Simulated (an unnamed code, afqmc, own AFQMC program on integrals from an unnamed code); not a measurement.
Timings for Ga2SiH: PBE, CCSDT(Q) and more

Ga2SiH has 4 atoms, and is taken here with a charge of +1 and with spin multiplicity 1. A run at the CCSDT(Q)/cc-pVDZ level (77 basis functions) finished in 25 s in the unnamed code, on 1 thread of an Intel Xeon at 2.6 GHz.

Neighbour distances: Ga–Si 2.53 Å, Si–H 1.53 Å. Single points, computed with the unnamed code.

Method         Basis                       Energy (hartree)  Correlation energy (hartree)  Wall time  Hardware                                        Notes
PBE            cc-pVDZ (77 functions)      −4138.72055       –                             16 s       1 thread, Intel Xeon at 2.6 GHz                 unrestricted
revPBE         cc-pVDZ (77 functions)      −4139.11909       –                             11 s       1 thread, Intel Xeon at 2.6 GHz                 unrestricted
r²SCAN         cc-pVDZ (77 functions)      −4139.38348       –                             34 s       1 thread, Intel Xeon Platinum 8375C (Ice Lake)  unrestricted
HF             cc-pVDZ (77 functions)      −4135.69740       –                             20 s       1 thread, Intel Xeon at 2.6 GHz                 unrestricted
B3LYP          cc-pVDZ (77 functions)      −4139.57052       –                             21 s       1 thread, Intel Xeon at 2.6 GHz                 unrestricted
HSE06          cc-pVDZ (77 functions)      −4138.81200       –                             21 s       1 thread, Intel Xeon at 2.6 GHz                 unrestricted
PBE0           cc-pVDZ (77 functions)      −4138.81844       –                             19 s       1 thread, Intel Xeon Platinum 8375C (Ice Lake)  unrestricted
B2PLYP         cc-pVDZ (77 functions)      −4138.48810       –                             30 s       1 thread, Intel Xeon at 2.6 GHz                 33 frozen orbitals; unrestricted
RPA@PBE        cc-pVDZ (77 functions)      −4135.97133       −0.32355                      23 s       1 thread, Intel Xeon at 2.6 GHz                 33 frozen orbitals; unrestricted
MRCISD+Q(8,8)  cc-pVDZ (77 functions)      −4135.88174       –                             94 s       1 thread, Intel Xeon at 2.6 GHz                 frozen core
CCSD(T)        cc-pVDZ (77 functions)      −4135.87541       −0.20609                      9.5 s      1 thread, Intel Xeon at 2.6 GHz                 33 frozen orbitals; also forces
CCSD(T)        def2-TZVPP (152 functions)  −4135.97548       −0.23799                      38 s       1 thread, Intel Xeon Platinum 8375C (Ice Lake)  33 frozen orbitals
CCSDT(Q)       cc-pVDZ (77 functions)      −4135.87750       −0.20817                      25 s       1 thread, Intel Xeon at 2.6 GHz                 33 frozen orbitals

At the same numerical settings on the same kind of machine, CCSDT(Q)/cc-pVDZ took about 0.26 times as long as MRCISD+Q(8,8)/cc-pVDZ. A ratio under one can come from fewer iterations or a quieter host. No ratio to MRCISD+Q(8,8)/cc-pVDZ is drawn for CCSD(T)/cc-pVDZ or CCSD(T)/def2-TZVPP, since the runs differ in hardware or settings. ⟨S²⟩ of the unrestricted determinant reaches 1.17, against 0.00 for a pure spin state. CCSDT(Q)/cc-pVDZ lies 2.09 millihartree below CCSD(T)/cc-pVDZ.

The geometry is the same as above. Single point, computed with afqmc (an in-house AFQMC program). Settings: cc-pVDZ (77 functions); 10 correlated electrons; integrals made beforehand. AFQMC/CISD (phaseless, with the CISD trial state; statistical error 0.68 millihartree) result: energy −4135.87711 hartree.

The CCSDT(Q)/cc-pVDZ run was launched with:
    dft run in.yaml --threads 1 --pin off --events-out ev --progress --plain --max-ram 2393MiB

Each time is the wall time of a single run on a shared host, where other jobs can slow it. The unnamed code was a development build of December 2026, and later builds may differ in speed. Unless noted, its times include a search for a lower state from other starts. Results belong to these settings; their convergence is not shown here.
